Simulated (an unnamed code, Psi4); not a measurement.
# Timings for CH2BCl: PBE and more

CH2BCl has 5 atoms, and is taken here with a charge of +1 and with spin multiplicity 2.

Neighbour distances: C–Cl 1.63 Å, B–C 1.47 Å, B–H 1.17 to 1.18 Å. Single points, run with the unnamed code. Settings: STO-3G (21 functions); unrestricted. Hardware for each run: 1 thread of an Arm Neoverse V2.

| Method | Energy (hartree) | Correlation energy (hartree) | Wall time | Notes |
| --- | --- | --- | --- | --- |
| PBE | −517.81644 | – | 1.8 s |  |
| SVWN5 | −515.92590 | – | 1.1 s |  |
| r²SCAN | −518.06619 | – | 5.1 s |  |
| HF | −517.09658 | – | 0.18 s |  |
| B3LYP | −518.10582 | – | 2.1 s |  |
| PBE0 | −517.89069 | – | 2.2 s |  |
| ωB97M-V | −518.14064 | – | 26 s |  |
| B2PLYP | −517.84255 | – | 2.3 s | 7 frozen orbitals |
| MP2 | −517.18990 | −0.09333 | 0.22 s | 7 frozen orbitals |
| RPA@PBE | −517.29485 | −0.23631 | 2.3 s | 7 frozen orbitals |
| CCSD(T) | −517.22575 | −0.12918 | 0.36 s | 7 frozen orbitals |
| CCSDT | −517.22742 | −0.13084 | 1.3 s | 7 frozen orbitals |
| CCSDT(Q) | −517.22752 | −0.13094 | 1.6 s | 7 frozen orbitals |
| CCSDTQ | −517.22741 | −0.13083 | 68 s | 7 frozen orbitals |
| full CI | −517.22736 | – | 2.9 min | 7 frozen orbitals |

No ratio to PBE is drawn for the higher levels, because of different settings or searches for a lower state. CCSDTQ lies 1.66 millihartree below CCSD(T).

The geometry is the same as above. Single points, run with Psi4 1.11. Settings: aug-cc-pVDZ (91 functions); unrestricted. Hardware for each run: 1 thread of an Intel Xeon 6975P-C (Granite Rapids).

| Method | Energy (hartree) | Correlation energy (hartree) | Notes |
| --- | --- | --- | --- |
| revPBE | −523.81005 | – | also forces |
| TPSS | −523.94810 | – | also forces |
| HSE06 | −523.68391 | – |  |
| DSD-PBEP86 | −523.40335 | – | 7 frozen orbitals; density fitting for correlation |
| MP3 | −523.13831 | −0.34997 | 7 frozen orbitals |

The MP3/aug-cc-pVDZ run was launched with `psi4 -i job.dat -o job.out -n 1`.

Each time is the wall time of a single run on a host shared with other jobs, which makes it rough. The unnamed code was a development build of December 2026, and later builds may differ in speed. Unless noted, its times include a search for a lower state from other starts. Results belong to these settings; their convergence is not shown here.
